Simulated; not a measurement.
# What revPBE and ωB97X-V cost for C2H6AlOSb

C2H6AlOSb has 11 atoms, and is taken here with a charge of +1 and with spin multiplicity 2. A run at the ωB97X-V/def2-SVPD level (167 basis functions) took 10 s, on 4 threads of an Arm Neoverse V1. Every run below took under a minute.

Neighbour distances include: Al–Sb 2.53 Å, Sb–O 2.08 Å, C–Sb 2.17 Å, Al–O 1.70 Å. Single points, run with an electronic-structure code. Settings: unrestricted; core potential. Each one ran with 4 threads of an Arm Neoverse V1.

| Method | Basis | Energy (hartree) | Wall time | Notes |
| --- | --- | --- | --- | --- |
| revPBE-D3(BJ)-ATM | def2-TZVPP (269 functions) | −637.54849 | 4.9 s |  |
| ωB97X-V | def2-SVPD (167 functions) | −637.65798 | 10 s | scalar-relativistic |

No cost ratio is given, since the runs differ in settings.

The ωB97X-V/def2-SVPD run was launched with `dft run in.yaml --threads 4 --pin off --events-out ev --progress --plain --max-ram 10444MiB`.

Times are wall-clock times, each measured once on a host shared with other jobs, which makes it rough. The program was a development build of December 2026, and later builds may differ in speed. Unless noted, its times include a search for a lower state from other starts. The results hold for the settings shown, and need not be converged.
